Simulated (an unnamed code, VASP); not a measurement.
# What r²SCAN cost for SrSb2O4

The system is a crystal of composition SrSb2O4. A relaxation of cell and atoms at the r²SCAN+rVV10 level (7 atoms, 8×8×4 k mesh) took 2.0 min in the unnamed code, on 4 threads of an Arm Neoverse V1.

Starting cell: 7 atoms, space group C2/m, edges of 5.887, 5.887 and 6.900 Å, angles of 116°, 116° and 32.5°, 16.31 Å³ per atom. Relaxation of cell and atoms, computed with the unnamed code. Settings: plane waves to 500 eV with PAW; an 8×8×4 k mesh; no spin polarisation. r²SCAN+rVV10 took 2.0 min on 4 threads of an Arm Neoverse V1. Result: relaxed volume 15.67 Å³/atom, gap 2.78 eV.

The cell is the same as at the start above. Single point with forces and stress, computed with VASP 6.6.1. Settings: plane waves to 600 eV with PAW (O, Sb, Sr_sv); a 6×6×4 k mesh; no spin polarisation; PBEsol. Result: gap 2.17 eV, pressure −0.2 GPa, largest force 0.071 eV/Å.

The r²SCAN+rVV10 run was launched with `dft run input.yaml --threads 4 --pin off --max-ram 4608MiB --backend cpu --events-out ev --progress --plain --runs-dir out`.

Times are wall-clock times, each measured once on a host shared with other jobs, which makes it rough. The unnamed code was a development build of December 2026, and later builds may differ in speed. Gaps are read on the k mesh, which can miss the band edges. The results hold for the settings shown, and need not be converged.
